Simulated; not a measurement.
# CH2Cl: results and run times by method

CH2Cl (SMILES [CH2-]Cl) has 4 atoms, and is taken here with a charge of −1 and with spin multiplicity 3, which need not be its ground state. A run at the PBE0/def2-TZVPD level (101 basis functions) took 3.9 s, on 1 thread of an Intel Xeon Platinum 8488C (Sapphire Rapids).

Neighbour distances: C–Cl 1.95 Å, C–H 1.11 Å. Single point, run with an electronic-structure code. Settings: def2-TZVPD (101 functions); unrestricted. PBE0 took 3.9 s on 1 thread of an Intel Xeon Platinum 8488C (Sapphire Rapids). Result: energy −499.19901 hartree.

Another geometry was used too. Neighbour distances: C–Cl 1.88 Å, C–H 1.13 Å. Single point, computed with an electronic-structure code. Settings: def2-SVPD (63 functions); unrestricted; no search from other starts. r²SCAN-D4 took 1.7 s on 1 thread of an Intel Xeon Platinum 8488C (Sapphire Rapids). Result: energy −499.14115 hartree.

The PBE0/def2-TZVPD run was launched with `dft run input.yaml --threads 1 --pin off --max-ram 2610MiB --events-out events.jsonl --progress --plain --runs-dir runs`.

Times are wall-clock times, each measured once on a host shared with other jobs, which makes it rough. The program was a development build of December 2026, and later builds may differ in speed. Unless noted, its times include a search for a lower state from other starts. The results hold for the settings shown, and need not be converged.
